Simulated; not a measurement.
# CH4B2F at 6 levels of theory: results, times and hardware

CH4B2F has 8 atoms, and is taken here with a charge of +1 and with spin multiplicity 1. A run at the CCSD(T)/def2-TZVPP level (180 basis functions) finished in 44 s, on 2 threads of an Arm Neoverse V1. Every run below took under a minute.

Neighbour distances include: B–F 1.52 Å, B–C 1.48 to 1.55 Å, B–B 1.53 Å, F–H 0.95 Å. Single points, computed with an electronic-structure code. Settings: def2-TZVPP (180 functions). Each one ran with 2 threads of an Arm Neoverse V1.
- PBE-D4: 1.8 s; energy −189.48423 hartree
- r²SCAN-D4: 4.0 s; energy −189.61410 hartree
- B3LYP-D4: 2.6 s; energy −189.72863 hartree
- PBE0-D4: 2.4 s; energy −189.49939 hartree, HOMO–LUMO gap 6.69 eV
- ωB97M-V: 8.0 s; energy −189.64201 hartree
- CCSD(T) (4 frozen orbitals): 44 s; energy −189.33415 hartree, correlation energy −0.66090 hartree

On like hardware and at like settings, r²SCAN-D4 took about 2.2 times as long as PBE-D4, ωB97M-V about 4.6 times and CCSD(T) about 25 times.

The CCSD(T) run was launched with `dft run in.yaml --threads 2 --pin off --events-out ev --progress --plain --max-ram 4352MiB`.

Times are wall-clock times, each measured once on a shared host, where other jobs can slow it. The times of the program are those of a development build of December 2026. Unless noted, its times include a search for a lower state from other starts. Results belong to these settings; their convergence is not shown here.
